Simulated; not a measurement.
Timings for InBGeH4Cl: HF and r²SCAN

InBGeH4Cl has 8 atoms, and is taken here with a charge of +1 and with spin multiplicity 1. A run at the r²SCAN-D4/def2-SVP level (110 basis functions) took 1.2 s, on 2 threads of an Intel Xeon 6975P-C (Granite Rapids). Every run below took under ten seconds.

Neighbour distances include: In–Cl 2.74 Å, Ge–Cl 2.45 Å, B–Ge 2.11 Å, B–Cl 1.83 Å. Single points, run with an electronic-structure code. Each one ran with 2 threads of an Intel Xeon 6975P-C (Granite Rapids).

Method     Basis                     Energy (hartree)  HOMO–LUMO gap (eV)  Wall time  Notes
r²SCAN-D4  def2-SVP (110 functions)  −2753.94768       3.97                1.2 s      no search from other starts; core potential
HF         STO-3G (63 functions)     −8215.74905       –                   0.48 s

No cost ratio is given, since the runs differ in settings.

The r²SCAN-D4/def2-SVP run was launched with:
    dft run input.yaml --threads 2 --pin off --max-ram 4350MiB --events-out events.jsonl --progress --plain --runs-dir runs

Each time is the wall time of a single run on a host shared with other jobs, which makes it rough. The times of the program are those of a development build of December 2026. Unless noted, its times include a search for a lower state from other starts. The results hold for the settings shown, and need not be converged.
